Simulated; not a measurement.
# Timings for Sn3GeTe4: PBE, r²SCAN and more

The system is a crystal of composition Sn3GeTe4. A run at the r²SCAN level (8 atoms, 6×6×6 k mesh) needed 18 s, on 4 threads of an AMD EPYC 9R45 (Zen 5), building on an earlier run.

Cell: 8 atoms, space group R3m, edges of 6.378 Å, angles of 89°, 32.42 Å³ per atom. Single points, computed with an electronic-structure code. Settings: no spin polarisation. Each one ran with 4 threads of an AMD EPYC 9R45 (Zen 5).

| Method | Basis | k mesh | Gap (eV) | Pressure (GPa) | Largest force (eV/Å) | Wall time | Notes |
| --- | --- | --- | --- | --- | --- | --- | --- |
| PBE | PAW, 420 eV | 3×3×3 | 1.23 | 0.1 | 0.045 | 2.1 s | also forces and stress |
| PBEsol | PAW, 420 eV | 6×6×6 | 0.19 | −2.3 | 0.060 | 44 s | also forces, stress, bands on a path, DOS, Bader charges, populations and fields on a grid |
| r²SCAN | PAW, 500 eV | 6×6×6 | 0.33 | – | – | 18 s | started from an earlier run; also analysis of states |

No ratio to PBE is drawn for r²SCAN, since the runs differ in settings.

The r²SCAN run was launched with `dft run input.yaml --threads 4 --pin off --max-ram 8192MiB --backend cpu --events-out ev --progress --plain --runs-dir out`.

Times are wall-clock times, each measured once on a host shared with other jobs, which makes it rough. The times of the program are those of a development build of December 2026. Gaps are read on the k mesh, which can miss the band edges. Results belong to these settings; their convergence is not shown here.
